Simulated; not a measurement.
# Si15C16H2 at 4 levels of theory: results, times and hardware

The system is a supercell of composition Si15C16H2 with a charge of −2 per cell. A run at the HSE06 level (33 atoms, 1×1×1 shifted k mesh) took 6.5 s, on 8 threads of an Intel Xeon Platinum 8488C (Sapphire Rapids), building on an earlier run. Every run below took under ten seconds.

Cell: 33 atoms, edges of 6.188, 6.188 and 10.129 Å, angles of 90°, 90° and 120°, 10.18 Å³ per atom. Single points with forces, run with an electronic-structure code. Settings: a 1×1×1 shifted k mesh; no spin polarisation. Hardware for each run: 8 threads of an Intel Xeon Platinum 8488C (Sapphire Rapids).

| Method | Basis | Gap (eV) | Largest force (eV/Å) | Wall time | Notes |
| --- | --- | --- | --- | --- | --- |
| LDA | PAW (an earlier set), 420 eV | 2.65 | 0.410 | 1.0 s |  |
| PBE | PAW (an earlier set), 550 eV | 2.72 | 0.022 | 1.2 s |  |
| r²SCAN | PAW (an earlier set), 500 eV | 3.10 | 0.319 | 1.8 s |  |
| HSE06 | PAW (an earlier set), 420 eV | – | 0.229 | 6.5 s | started from an earlier run; also populations and analysis of states |

No ratio to PBE is drawn for r²SCAN or HSE06, since the runs differ in settings. At one k point in this cell, the results of HSE06 may be off.

The HSE06 run was launched with `dft run input.yaml --threads 8 --pin off --max-ram 18841MiB --backend cpu --events-out ev --progress --plain --runs-dir out`.

Times are wall-clock times, each measured once on a shared host, where other jobs can slow it. The program was a development build of December 2026, and later builds may differ in speed. Gaps lie between the cell's highest filled and lowest empty level on the k mesh. The 1×1×1 mesh is coarse, and a denser one would cost more. The results hold for the settings shown, and need not be converged.
